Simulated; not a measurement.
# Timings for GeN2H5OF: LDA, CCSD(T) and more

GeN2H5OF (SMILES [NH2][Ge]([NH2])([OH])[F]) has 10 atoms, and is taken here as neutral and with spin multiplicity 1. A run at the CCSD(T)/def2-TZVPP level (242 basis functions) finished in 3.6 min, on 4 threads of an Intel Xeon Platinum 8488C (Sapphire Rapids).

Neighbour distances include: Ge–F 1.74 Å, Ge–O 1.76 Å, Ge–N 1.79 to 1.81 Å, O–H 0.96 Å. Single points, computed with an electronic-structure code. Each one ran with 4 threads of an Intel Xeon Platinum 8488C (Sapphire Rapids).

| Method | Basis | Energy (hartree) | Correlation energy (hartree) | HOMO–LUMO gap (eV) | Dipole (D) | Wall time | Notes |
| --- | --- | --- | --- | --- | --- | --- | --- |
| LDA | def2-TZVPP (242 functions) | −2359.59171 | – | 5.55 | – | 1.5 s |  |
| BLYP-D4 | def2-TZVPP (242 functions) | −2364.84277 | – | 5.40 | – | 2.6 s |  |
| B97M-V | def2-TZVPP (242 functions) | −2364.36318 | – | 6.21 | – | 7.5 s |  |
| r²SCAN-D4 | def2-TZVPP (242 functions) | −2364.68867 | – | 6.46 | 0.89 | 4.3 s | also forces |
| HSE06-D4 | def2-TZVPP (242 functions) | −2364.26012 | – | 7.24 | – | 4.3 s |  |
| LC-ωPBE | def2-TZVPP (242 functions) | −2364.40108 | – | 13.12 | – | 2.9 s |  |
| PBE0-D4 | def2-TZVPP (242 functions) | −2364.27272 | – | 8.02 | – | 3.3 s |  |
| PBE-QIDH | def2-TZVPP (242 functions) | −2363.91204 | – | – | – | 6.5 s | 13 frozen orbitals |
| MP2 | def2-QZVPP (467 functions) | −2363.30053 | −1.51121 | – | – | 29 s | 13 frozen orbitals |
| RPA@PBE | def2-TZVPP (242 functions) | −2363.44083 | −1.78338 | – | – | 6.0 s | 13 frozen orbitals |
| CCSD(T) | def2-TZVPP (242 functions) | −2362.95788 | −1.22478 | – | – | 3.6 min | 13 frozen orbitals |

On like hardware and at like settings, PBE-QIDH/def2-TZVPP took about 4.3 times as long as LDA/def2-TZVPP, RPA@PBE/def2-TZVPP about 4.0 times and CCSD(T)/def2-TZVPP about 140 times. No ratio to LDA/def2-TZVPP is drawn for r²SCAN-D4/def2-TZVPP or MP2/def2-QZVPP, since the runs differ in settings.

The CCSD(T)/def2-TZVPP run was launched with `dft run in.yaml --threads 4 --pin off --events-out ev --progress --plain --max-ram 10444MiB`.

Each time is the wall time of a single run on a shared host, where other jobs can slow it. The times of the program are those of a development build of December 2026. Unless noted, its times include a search for a lower state from other starts. Results belong to these settings; their convergence is not shown here.
